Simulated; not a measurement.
Timings for Li63O33: PBEsol and HSE06

The system is a supercell of composition Li63O33 with a charge of +2 per cell. A run at the HSE06 level (96 atoms, 1×1×1 shifted k mesh) finished in 53 s, on one NVIDIA GB300 GPU and 8 threads of an Arm Neoverse V2. Every run below took under a minute.

Cell: 96 atoms, edges of 9.160 Å, angles of 90°, 8.01 Å³ per atom. Single point with forces, populations and analysis of states, run with an electronic-structure code. Settings: plane waves to 420 eV with PAW; a 1×1×1 shifted k mesh; spin-polarised; symmetry off. HSE06 took 53 s on one NVIDIA GB300 GPU and 8 threads of an Arm Neoverse V2. Result: gap 0.41 eV, largest force 1.106 eV/Å, net moment 3.00 μB.

At one k point in this cell, the results of HSE06 may be off. The forces show that the atoms are well away from equilibrium.

Starting cell: 96 atoms, edges of 9.160 Å, angles of 90°, 8.01 Å³ per atom. Its atoms' positions may differ from those above. Relaxation of the atoms, computed with an electronic-structure code. Further output: populations. Settings: plane waves to 420 eV with PAW; a 1×1×1 shifted k mesh; spin-polarised; symmetry off. PBEsol took 16 s on one NVIDIA GB300 GPU and 8 threads of an Arm Neoverse V2. Result: gap 0.02 eV, net moment 3.00 μB.

The HSE06 run was launched with:
    dft run in.yaml --threads 8 --pin off --max-ram 118750MiB --runs-dir r --events-out ev --progress --plain --backend cuda --devices 0,

Each time is the wall time of a single run on a host shared with other jobs, which makes it rough. Other jobs may have used the GPU too. The program was a development build of December 2026, and later builds may differ in speed. With spin, its times can include a search for a lower state. Gaps lie between the cell's highest filled and lowest empty level on the k mesh. Results belong to these settings; their convergence is not shown here.
